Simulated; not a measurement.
# CClFGe: results and run times by method

CClFGe (SMILES F[C]#[Ge][Cl]) has 4 atoms, and is taken here as neutral and with spin multiplicity 1. A run at the PBE0/def2-TZVPD level (177 basis functions) needed 40 s, on 1 thread of an Intel Xeon at 2.5 GHz (Skylake/Cascade Lake).

Neighbour distances: Ge–Cl 2.11 Å, Ge–C 1.81 Å, C–F 1.31 Å. Single points, run with an electronic-structure code. Each one ran with 1 thread of an Intel Xeon at 2.5 GHz (Skylake/Cascade Lake).

| Method | Basis | Energy (hartree) | Wall time | Notes |
| --- | --- | --- | --- | --- |
| r²SCAN-D4 | def2-SVP (78 functions) | −2674.43581 | 7.7 s | no search from other starts |
| HF | STO-3G (37 functions) | −2641.65774 | 2.8 s |  |

No ratio is drawn from the two times, since the runs differ in settings. A busy host probably lengthened the runs of r²SCAN-D4/def2-SVP and HF/STO-3G.

Another geometry was used too. Neighbour distances: Ge–Cl 2.19 Å, Ge–C 1.97 Å, C–F 1.29 Å. Single point, computed with an electronic-structure code. Settings: def2-TZVPD (177 functions). PBE0 took 40 s on 1 thread of an Intel Xeon at 2.5 GHz (Skylake/Cascade Lake). Result: energy −2674.54975 hartree.

The PBE0/def2-TZVPD run was launched with `dft run input.yaml --threads 1 --pin off --max-ram 2610MiB --events-out events.jsonl --progress --plain --runs-dir runs`.

Times are wall-clock times, each measured once on a host shared with other jobs, which makes it rough. The program was a development build of December 2026, and later builds may differ in speed. Unless noted, its times include a search for a lower state from other starts. Results belong to these settings; their convergence is not shown here.
